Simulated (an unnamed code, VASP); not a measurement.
# NaGeI3: results and run times by method

The system is a crystal of composition NaGeI3. A run at the HSE06 level (5 atoms, 4×4×4 k mesh) took 1.7 min in the unnamed code, on 4 threads of an Arm Neoverse V1.

Cell: 5 atoms, space group Pm-3m, edges of 5.889 Å, angles of 90°, 40.85 Å³ per atom. Single points with forces, stress and bands on a path, computed with the unnamed code. Settings: a 4×4×4 k mesh; no spin polarisation. Each one ran with 4 threads of an Arm Neoverse V1.

| Method | Basis | Gap (eV) | Pressure (GPa) | Wall time | Notes |
| --- | --- | --- | --- | --- | --- |
| PBE | PAW, 420 eV | 0.42 | 0.4 | 2.2 s |  |
| r²SCAN | PAW, 500 eV | 0.47 | 0.0 | 5.1 s |  |
| HSE06 | PAW, 420 eV | 0.78 | 0.0 | 1.7 min | also fields on a grid |

No ratio to PBE is drawn for r²SCAN or HSE06, since the runs differ in settings. The gap is 0.36 eV wider with HSE06 than with PBE.

Starting cell: 5 atoms, space group Pm-3m, edges of 5.800 Å, angles of 90°, 39.02 Å³ per atom. Relaxation of cell and atoms, run with VASP 6.6.1. Settings: plane waves to 550 eV with PAW (Ge_d, I, Na_pv); a 4×4×4 k mesh; no spin polarisation; r²SCAN+rVV10. Result: relaxed volume 39.92 Å³/atom, gap 0.36 eV.

r²SCAN+rVV10 includes a first relaxation with PBE.

The HSE06 run was launched with `dft run input.yaml --threads 4 --pin off --max-ram 4608MiB --backend cpu --events-out ev --progress --plain --runs-dir out`.

Each time is the wall time of a single run on a shared host, where other jobs can slow it. The times of the unnamed code are those of a development build of December 2026. Gaps are read on the k mesh, which can miss the band edges. Results belong to these settings; their convergence is not shown here.
